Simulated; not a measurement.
# The cost of calculations on C2H6BClMg

C2H6BClMg has 11 atoms, and is taken here as neutral and with spin multiplicity 1. A run at the r²SCAN-D4/def2-SVP level (108 basis functions) took 2.4 s, on 2 threads of an Arm Neoverse V1.

Neighbour distances include: Mg–Cl 2.15 Å, Mg–C 2.46 Å, Mg–B 2.48 Å, C–C 1.34 Å. Single points, computed with an electronic-structure code. Each run used 2 threads of an Arm Neoverse V1.

| Method | Basis | Energy (hartree) | Wall time | Notes |
| --- | --- | --- | --- | --- |
| r²SCAN-D4 | def2-SVP (108 functions) | −764.53122 | 2.4 s | no search from other starts |
| HF | STO-3G (39 functions) | −754.39126 | 0.18 s |  |

No cost ratio is given, since the runs differ in settings.

The r²SCAN-D4/def2-SVP run was launched with `dft run input.yaml --threads 2 --pin off --max-ram 4350MiB --events-out events.jsonl --progress --plain --runs-dir runs`.

Times are wall-clock times, each measured once on a host shared with other jobs, which makes it rough. The program was a development build of December 2026, and later builds may differ in speed. Unless noted, its times include a search for a lower state from other starts. The results hold for the settings shown, and need not be converged.
